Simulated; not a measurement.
What PBE and CCSD(T) cost for BNHF

BNHF has 4 atoms, and is taken here as neutral and with spin multiplicity 1. A run at the CCSD(T)/def2-TZVPP level (107 basis functions) needed 2.3 s, on 2 threads of an Intel Xeon Platinum 8488C (Sapphire Rapids). Every run below took under ten seconds.

Neighbour distances: B–F 1.29 Å, B–N 1.23 Å, N–H 0.99 Å. Single points, computed with an electronic-structure code. Each one ran with 2 threads of an Intel Xeon Platinum 8488C (Sapphire Rapids).

Method     Basis                       Energy (hartree)  Correlation energy (hartree)  HOMO–LUMO gap (eV)  Wall time  Notes
BLYP-D4    def2-TZVPP (107 functions)  −180.15205        –                             –                   1.0 s
PBE-D4     def2-TZVPP (107 functions)  −179.97546        –                             –                   0.80 s
B97M-V     def2-TZVPP (107 functions)  −180.13773        –                             –                   1.8 s
r²SCAN-D4  def2-TZVPP (107 functions)  −180.08358        –                             –                   1.1 s
B3LYP-D4   def2-TZVPP (107 functions)  −180.18299        –                             –                   0.60 s
PBE0-D4    def2-TZVPP (107 functions)  −179.97792        –                             8.64                0.50 s
ωB97M-V    def2-TZVPP (107 functions)  −180.12382        –                             –                   1.5 s
PBE-QIDH   def2-TZVPP (107 functions)  −179.95216        –                             –                   0.90 s     3 frozen orbitals
MP2        def2-QZVPP (201 functions)  −179.87856        −0.58481                      –                   2.1 s      3 frozen orbitals
RPA@PBE    def2-TZVPP (107 functions)  −180.07775        −0.82244                      –                   0.90 s     3 frozen orbitals
CCSD(T)    def2-TZVPP (107 functions)  −179.85046        −0.56527                      –                   2.3 s      3 frozen orbitals

On like hardware and at like settings, r²SCAN-D4/def2-TZVPP took about 1.1 times as long as BLYP-D4/def2-TZVPP, ωB97M-V/def2-TZVPP about 1.5 times and CCSD(T)/def2-TZVPP about 2.3 times. No ratio to BLYP-D4/def2-TZVPP is drawn for some of the others, because of different settings or a very short run.

The CCSD(T)/def2-TZVPP run was launched with:
    dft run in.yaml --threads 2 --pin off --events-out ev --progress --plain --max-ram 4352MiB

Times are wall-clock times, each measured once on a host shared with other jobs, which makes it rough. The program was a development build of December 2026, and later builds may differ in speed. Unless noted, its times include a search for a lower state from other starts. Results belong to these settings; their convergence is not shown here.
